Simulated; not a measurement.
# ZrH3O3Cl at 3 levels of theory: results, times and hardware

ZrH3O3Cl has 8 atoms, and is taken here as neutral and with spin multiplicity 1. A run at the CCSD(T)/def2-SVP level (106 basis functions) finished in 15 s, on 2 threads of an Arm Neoverse V2. Every run below took under a minute.

Neighbour distances include: Zr–Cl 2.37 Å, Zr–O 1.89 to 2.29 Å, O–O 1.45 Å, Zr–H 1.85 Å. Single points, run with an electronic-structure code. Settings: core potential. Each run used 2 threads of an Arm Neoverse V2.

| Method | Basis | Energy (hartree) | Correlation energy (hartree) | Wall time | Notes |
| --- | --- | --- | --- | --- | --- |
| MP2 | def2-TZVPP (233 functions) | −733.85109 | −1.26464 | 5.1 s | 8 frozen orbitals |
| CCSD(T) | def2-SVP (106 functions) | −733.13178 | −1.00290 | 15 s | 8 frozen orbitals |

No ratio is drawn from the two times, since the runs differ in settings.

Another geometry was used too. Neighbour distances include: Zr–Cl 2.31 Å, Zr–O 1.86 to 2.23 Å, O–O 1.44 Å, Zr–H 1.77 Å. Single point, run with an electronic-structure code. Settings: def2-SVP (106 functions); no search from other starts; core potential. r²SCAN-D4 took 2.0 s on 2 threads of an Arm Neoverse V2. Result: energy −734.37878 hartree, HOMO–LUMO gap 4.86 eV.

The CCSD(T)/def2-SVP run was launched with `dft run input.yaml --threads 2 --pin off --max-ram 5220MiB --events-out events.jsonl --progress --plain --runs-dir runs`.

Each time is the wall time of a single run on a shared host, where other jobs can slow it. The program was a development build of December 2026, and later builds may differ in speed. Unless noted, its times include a search for a lower state from other starts. The results hold for the settings shown, and need not be converged.
